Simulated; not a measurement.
# What r²SCAN and CCSD(T) cost for C2H6N2OSi2

C2H6N2OSi2 (SMILES N#C[SiH2]N([SiH3])C=O) has 13 atoms, and is taken here as neutral and with spin multiplicity 1. A run at the CCSD(T)/def2-SVP level (136 basis functions) needed 16 s, on 2 threads of an Intel Xeon 6975P-C (Granite Rapids). Every run below took under a minute.

Neighbour distances include: Si–N 1.77 to 1.82 Å, Si–C 1.86 Å, C–O 1.22 Å, C–N 1.17 to 1.39 Å. Single points, computed with an electronic-structure code. Each run used 2 threads of an Intel Xeon 6975P-C (Granite Rapids).

| Method | Basis | Energy (hartree) | Correlation energy (hartree) | Wall time | Notes |
| --- | --- | --- | --- | --- | --- |
| MP2 | def2-TZVPP (323 functions) | −842.21037 | −1.17351 | 10 s | 15 frozen orbitals |
| CCSD(T) | def2-SVP (136 functions) | −841.55533 | −1.03580 | 16 s | 15 frozen orbitals |

No cost ratio is given, since the runs differ in settings.

Another geometry was used too. Neighbour distances include: Si–N 1.75 to 1.78 Å, Si–C 1.86 Å, C–O 1.22 Å, C–N 1.14 to 1.33 Å. Single point, run with an electronic-structure code. Settings: def2-SVP (136 functions); no search from other starts. r²SCAN-D4 took 2.1 s on 2 threads of an Intel Xeon 6975P-C (Granite Rapids). Result: energy −842.98371 hartree, HOMO–LUMO gap 5.74 eV.

The CCSD(T)/def2-SVP run was launched with `dft run input.yaml --threads 2 --pin off --max-ram 5220MiB --events-out events.jsonl --progress --plain --runs-dir runs`.

Each time is the wall time of a single run on a shared host, where other jobs can slow it. The times of the program are those of a development build of December 2026. Unless noted, its times include a search for a lower state from other starts. Results belong to these settings; their convergence is not shown here.
